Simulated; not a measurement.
# C2HSe: results and run times by method

C2HSe has 4 atoms, and is taken here with a charge of −1 and with spin multiplicity 3, which need not be its ground state. A run at the r²SCAN-D4/def2-SVPD level (89 basis functions) took 9.3 s, on 2 threads of an AMD EPYC (Zen 3).

Neighbour distances: C–C 1.23 Å, C–H 1.07 Å. No bond of normal length joins C2H and Se, which come within 2.64 Å. Single points, computed with an electronic-structure code. Settings: unrestricted. Each run used 2 threads of an AMD EPYC (Zen 3).

| Method | Basis | Energy (hartree) | Wall time | Notes |
| --- | --- | --- | --- | --- |
| r²SCAN-D4 | def2-SVPD (89 functions) | −2477.83490 | 9.3 s | no search from other starts |
| HF | STO-3G (29 functions) | −2448.61055 | 12 s |  |

No cost ratio is given, since the runs differ in settings.

The r²SCAN-D4/def2-SVPD run was launched with `dft run input.yaml --threads 2 --pin off --max-ram 4350MiB --events-out events.jsonl --progress --plain --runs-dir runs`.

Times are wall-clock times, each measured once on a host shared with other jobs, which makes it rough. The program was a development build of December 2026, and later builds may differ in speed. Unless noted, its times include a search for a lower state from other starts. The results hold for the settings shown, and need not be converged.
